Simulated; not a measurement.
# The cost of calculations on CH3AlGaSi

CH3AlGaSi (SMILES [CH2]1[Si][AlH][Ga]1) has 7 atoms, and is taken here as neutral and with spin multiplicity 2. A run at the r²SCAN-D4/def2-SVP level (97 basis functions) needed 3.6 s, on 2 threads of an Intel Xeon Platinum 8375C (Ice Lake).

Neighbour distances include: Ga–Al 2.82 Å, Ga–C 2.15 Å, Al–Si 2.40 Å, Si–C 1.90 Å. Single points, computed with an electronic-structure code. Settings: unrestricted. Hardware for each run: 2 threads of an Intel Xeon Platinum 8375C (Ice Lake).

| Method | Basis | Energy (hartree) | Wall time | Notes |
| --- | --- | --- | --- | --- |
| r²SCAN-D4 | def2-SVP (97 functions) | −2496.07099 | 3.6 s | no search from other starts |
| HF | STO-3G (44 functions) | −2464.65551 | 14 s |  |

No ratio is drawn from the two times, since the runs differ in settings. ⟨S²⟩ of the unrestricted determinant reaches 2.42, against 0.75 for a pure spin state.

The r²SCAN-D4/def2-SVP run was launched with `dft run input.yaml --threads 2 --pin off --max-ram 4350MiB --events-out events.jsonl --progress --plain --runs-dir runs`.

Each time is the wall time of a single run on a shared host, where other jobs can slow it. The times of the program are those of a development build of December 2026. Unless noted, its times include a search for a lower state from other starts. The results hold for the settings shown, and need not be converged.
